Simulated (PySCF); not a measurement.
# Timings for Be6Se6: KT2 and PBE0

Be6Se6 has 12 atoms, and is taken here as neutral and with spin multiplicity 1. An NMR calculation at the PBE0/pcSseg-1 level (318 basis functions) needed 6.1 min in PySCF, on 1 thread of an AMD EPYC. Every run below took under ten minutes.

Neighbour distances: Be–Se 2.16 to 2.19 Å, Be–Be 2.39 Å. NMR calculations, computed with PySCF 2.14.0 (with in-house routines). Settings: pcSseg-1 (318 functions); density fitting. Hardware for each run: 1 thread of an AMD EPYC.

| Method | HOMO–LUMO gap (eV) | Wall time | Notes |
| --- | --- | --- | --- |
| KT2 | 2.66 | 5.6 min |  |
| PBE0 | 4.35 | 6.1 min | also field gradients, a triplet excitation and fields on a grid |

No ratio is drawn from the two times, since the runs differ in settings.

Times are wall-clock times, each measured once on a shared host, where other jobs can slow it. Results belong to these settings; their convergence is not shown here.
